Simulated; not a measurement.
# What HF and r²SCAN cost for AlSiAsH4

AlSiAsH4 has 7 atoms, and is taken here as neutral and with spin multiplicity 1. A run at the r²SCAN-D4/def2-SVP level (88 basis functions) finished in 6.0 s, on 1 thread of an AMD EPYC (Zen 3). Every run below took under ten seconds.

Neighbour distances include: Si–As 2.12 Å, Al–As 2.72 Å, Al–Si 2.66 Å, Si–H 1.47 Å. Single points, run with an electronic-structure code. Each run used 1 thread of an AMD EPYC (Zen 3).

| Method | Basis | Energy (hartree) | HOMO–LUMO gap (eV) | Wall time | Notes |
| --- | --- | --- | --- | --- | --- |
| r²SCAN-D4 | def2-SVP (88 functions) | −2769.61754 | 2.57 | 6.0 s | no search from other starts |
| HF | STO-3G (40 functions) | −2736.07218 | – | 1.0 s |  |

No cost ratio is given, since the runs differ in settings.

The r²SCAN-D4/def2-SVP run was launched with `dft run input.yaml --threads 1 --pin off --max-ram 2610MiB --events-out events.jsonl --progress --plain --runs-dir runs`.

Times are wall-clock times, each measured once on a shared host, where other jobs can slow it. The program was a development build of December 2026, and later builds may differ in speed. Unless noted, its times include a search for a lower state from other starts. Results belong to these settings; their convergence is not shown here.
